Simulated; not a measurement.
# Si2N2H4F2 at 2 levels of theory: results, times and hardware

Si2N2H4F2 (SMILES N[Si](F)=N[SiH2]F) has 10 atoms, and is taken here as neutral and with spin multiplicity 1. A run at the r²SCAN-D4/def2-SVP level (112 basis functions) needed 3.3 s, on 2 threads of an Intel Xeon at 2.5 GHz (Skylake/Cascade Lake). Every run below took under ten seconds.

Neighbour distances: Si–F 1.60 to 1.63 Å, Si–N 1.61 to 1.71 Å, Si–H 1.45 to 1.46 Å, N–H 1.00 to 1.01 Å. Single points, computed with an electronic-structure code. Each run used 2 threads of an Intel Xeon at 2.5 GHz (Skylake/Cascade Lake).
- r²SCAN-D4 (def2-SVP, 112 functions; no search from other starts): 3.3 s; energy −890.12340 hartree
- HF (STO-3G, 42 functions): 0.68 s; energy −877.09369 hartree

No ratio is drawn from the two times, since the runs differ in settings.

The r²SCAN-D4/def2-SVP run was launched with `dft run input.yaml --threads 2 --pin off --max-ram 4350MiB --events-out events.jsonl --progress --plain --runs-dir runs`.

Each time is the wall time of a single run on a shared host, where other jobs can slow it. The program was a development build of December 2026, and later builds may differ in speed. Unless noted, its times include a search for a lower state from other starts. The results hold for the settings shown, and need not be converged.
